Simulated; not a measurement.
# Timings for Ba8Zr7SnO24: PBEsol and HSE06

The system is a periodic cell of composition Ba8Zr7SnO24. A run at the HSE06+SOC level (40 atoms, 1×1×1 k mesh) took 16 min, on 7 threads of an Arm Neoverse V2.

Cell: 40 atoms, edges of 8.346 Å, angles of 90°, 14.53 Å³ per atom. Single point with forces, populations and analysis of states, run with an electronic-structure code. Settings: plane waves to 420 eV with PAW; a 1×1×1 k mesh; noncollinear spin. HSE06+SOC took 16 min on 7 threads of an Arm Neoverse V2. Result: gap 4.71 eV, largest force 0.302 eV/Å.

Starting cell: 40 atoms, edges of 8.348 Å, angles of 90°, 14.54 Å³ per atom. Relaxation of the atoms and part of the cell, run with an electronic-structure code. Further output: populations. Settings: plane waves to 420 eV with PAW; a 1×1×1 shifted k mesh; no spin polarisation; symmetry off. PBEsol took 34 s on 7 threads of an Arm Neoverse V2. Result: relaxed volume 14.53 Å³/atom, gap 4.11 eV.

Times are wall-clock times, each measured once on a shared host, where other jobs can slow it. The times of the program are those of a development build of December 2026. With spin, its times can include a search for a lower state. Gaps are read on the k mesh, which can miss the band edges. The 1×1×1 mesh is coarse, and a denser one would cost more. Results belong to these settings; their convergence is not shown here.
